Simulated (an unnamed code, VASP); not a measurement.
# How long does r²SCAN take for ScH?

The system is a crystal of composition ScH. A run at the r²SCAN level (4 atoms, 18×18×10 k mesh) finished in 1.8 min in the unnamed code, on 1 thread of an AMD EPYC 7R43 (Zen 3).

Cell: 4 atoms, space group P6_3/mmc, edges of 3.340, 3.340 and 4.995 Å, angles of 90°, 90° and 120°, 12.06 Å³ per atom. Single points with forces, stress, bands on a path, DOS, Bader charges, populations and fields on a grid, run with the unnamed code. Settings: an 18×18×10 k mesh; no spin polarisation. Hardware for each run: 1 thread of an AMD EPYC 7R43 (Zen 3).
- PBE (plane waves to 420 eV with PAW): 76 s; no gap, pressure 0.0 GPa
- r²SCAN (plane waves to 500 eV with PAW): 1.8 min; no gap, pressure −0.6 GPa

No cost ratio is given, since the runs differ in settings.

Starting cell: 4 atoms, space group P6_3/mmc, edges of 3.348, 3.348 and 4.942 Å, angles of 90°, 90° and 120°, 12.00 Å³ per atom. Relaxation of cell and atoms, run with VASP 6.6.1. Settings: plane waves to 550 eV with PAW (H, Sc_sv); a 12×12×8 k mesh; no spin polarisation. r²SCAN result: relaxed volume 12.07 Å³/atom, no gap.

The r²SCAN (unnamed code) run was launched with `dft run input.yaml --threads 1 --pin off --max-ram 2560MiB --backend cpu --events-out ev --progress --plain --runs-dir out`.

Each time is the wall time of a single run on a host shared with other jobs, which makes it rough. The unnamed code was a development build of December 2026, and later builds may differ in speed. Results belong to these settings; their convergence is not shown here.
